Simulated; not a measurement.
# The cost of calculations on Cu3H4

Cu3H4 has 7 atoms, and is taken here with a charge of −1 and with spin multiplicity 3, which need not be its ground state. A run at the PBE0-D4/def2-TZVPD level (180 basis functions) finished in 24 s, on 4 threads of an Arm Neoverse V1.

Neighbour distances: Cu–Cu 2.30 to 2.47 Å, Cu–H 1.54 to 1.78 Å. Single points, computed with an electronic-structure code. Settings: def2-TZVPD (180 functions); unrestricted; no search from other starts. Each run used 4 threads of an Arm Neoverse V1.

| Method | Energy (hartree) | Wall time | Notes |
| --- | --- | --- | --- |
| PBE-D4 | −4923.26182 | 14 s | started from an earlier run |
| r²SCAN-D4 | −4923.95261 | 37 s | started from an earlier run |
| PBE0-D4 | −4923.22548 | 24 s |  |

No ratio to PBE-D4 is drawn for r²SCAN-D4 or PBE0-D4, because of different settings or a start from an earlier run. The highest filled level lies above zero in at least one run, where the extra charge is then held only by the finite basis.

The PBE0-D4 run was launched with `dft run in.yaml --threads 4 --pin off --events-out ev --progress --plain --max-ram 3916MiB`.

Times are wall-clock times, each measured once on a host shared with other jobs, which makes it rough. The program was a development build of December 2026, and later builds may differ in speed. Results belong to these settings; their convergence is not shown here.
